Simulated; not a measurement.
# The cost of calculations on SnH2SeF

SnH2SeF (SMILES [F][SnH][SeH]) has 5 atoms, and is taken here as neutral and with spin multiplicity 2. A run at the CCSD(T)/def2-QZVPP level (288 basis functions) took 43 s, on one NVIDIA H100 GPU and 2 threads of an AMD EPYC 7R13 (Zen 3).

Neighbour distances: Sn–Se 2.54 Å, Sn–F 1.93 Å, Sn–H 1.74 Å, Se–H 1.47 Å. Single points, computed with an electronic-structure code. Settings: unrestricted; core potential.

| Method | Basis | Energy (hartree) | Correlation energy (hartree) | Dipole (D) | Wall time | Hardware | Notes |
| --- | --- | --- | --- | --- | --- | --- | --- |
| LDA | def2-TZVPP (157 functions) | −2712.57146 | – | – | 1.6 s | 2 threads, AMD EPYC 7R13 (Zen 3) |  |
| BLYP-D4 | def2-TZVPP (157 functions) | −2716.96685 | – | – | 2.9 s | 2 threads, AMD EPYC 7R13 (Zen 3) |  |
| B97M-V | def2-TZVPP (157 functions) | −2716.50395 | – | – | 12 s | 2 threads, AMD EPYC 7R13 (Zen 3) |  |
| r²SCAN-D4 | def2-TZVPP (157 functions) | −2717.01068 | – | 2.03 | 7.0 s | 2 threads, AMD EPYC 7R13 (Zen 3) | also forces |
| HSE06-D4 | def2-TZVPP (157 functions) | −2716.60373 | – | – | 4.2 s | 2 threads, AMD EPYC 7R13 (Zen 3) |  |
| PBE0-D4 | def2-TZVPP (157 functions) | −2716.60633 | – | – | 4.0 s | 2 threads, AMD EPYC 7R13 (Zen 3) |  |
| r²SCANh-D4 | def2-TZVPP (157 functions) | −2716.98901 | – | – | 7.5 s | 2 threads, AMD EPYC 7R13 (Zen 3) |  |
| B2PLYP | def2-TZVPP (157 functions) | −2716.33498 | – | – | 6.0 s | 2 threads, AMD EPYC 7R13 (Zen 3) | 14 frozen orbitals |
| RPA@PBE | def2-TZVPP (157 functions) | −2715.05807 | −1.23841 | – | 7.5 s | 2 threads, AMD EPYC 7R13 (Zen 3) | 14 frozen orbitals |
| CCSD(T) | def2-TZVPP (157 functions) | −2714.74482 | −0.86184 | – | 14 s | 1 × NVIDIA H100 + 2 threads, AMD EPYC 7R13 (Zen 3) | 14 frozen orbitals |
| CCSD(T) | def2-QZVPP (288 functions) | −2715.30032 | −1.36227 | – | 43 s | 1 × NVIDIA H100 + 2 threads, AMD EPYC 7R13 (Zen 3) | 14 frozen orbitals |

No ratio to LDA/def2-TZVPP is drawn for the higher levels, because of different hardware or settings or searches for a lower state.

The CCSD(T)/def2-QZVPP run was launched with `dft run in.yaml --threads 2 --pin off --events-out ev --progress --plain --max-ram 22528MiB --backend cuda --devices 0, --max-vram 18GiB`.

Times are wall-clock times, each measured once on a shared host, where other jobs can slow it. Other jobs may have used the GPU too. The times of the program are those of a development build of December 2026. Unless noted, its times include a search for a lower state from other starts. Results belong to these settings; their convergence is not shown here.
